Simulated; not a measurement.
# Ga3As3H12: results and run times by method

Ga3As3H12 has 18 atoms, and is taken here as neutral and with spin multiplicity 1. A run at the RPA@PBE/def2-SVP level (252 basis functions) needed 13 s, on 4 threads of an AMD EPYC 9B14, building on an earlier run. Every run below took under a minute.

Neighbour distances: Ga–As 2.50 Å, As–H 1.51 Å, Ga–H 1.56 Å. Single points, computed with an electronic-structure code. Settings: no search from other starts. Each run used 4 threads of an AMD EPYC 9B14.

| Method | Basis | Energy (hartree) | Correlation energy (hartree) | HOMO–LUMO gap (eV) | Wall time | Notes |
| --- | --- | --- | --- | --- | --- | --- |
| PBE-D4 | def2-SVP (252 functions) | −12485.99465 | – | 4.88 | 3.9 s | started from an earlier run |
| r²SCAN-D4 | def2-TZVP (360 functions) | −12489.41342 | – | 5.26 | 12 s | started from an earlier run |
| HF | STO-3G (120 functions) | −12337.69711 | – | 14.33 | 1.7 s |  |
| B3LYP-D4 | def2-TZVP (360 functions) | −12489.79066 | – | 6.21 | 16 s | started from an earlier run |
| PBE0-D4 | def2-SVP (252 functions) | −12486.33361 | – | 6.70 | 8.5 s | started from an earlier run |
| PBE-QIDH | def2-TZVP (360 functions) | −12485.89873 | – | – | 25 s | 54 frozen orbitals; started from an earlier run |
| MP2 | def2-SVP (252 functions) | −12479.20802 | −1.41107 | – | 10 s | 54 frozen orbitals; started from an earlier run |
| RPA@PBE | def2-SVP (252 functions) | −12479.82238 | −2.15813 | – | 13 s | 54 frozen orbitals; started from an earlier run |

No ratio to PBE-D4/def2-SVP is drawn for the higher levels, because of different settings or a start from an earlier run.

The RPA@PBE/def2-SVP run was launched with `dft run in.yaml --threads 4 --pin off --events-out ev --progress --plain --max-ram 4787MiB`.

Each time is the wall time of a single run on a shared host, where other jobs can slow it. The times of the program are those of a development build of December 2026. Results belong to these settings; their convergence is not shown here.
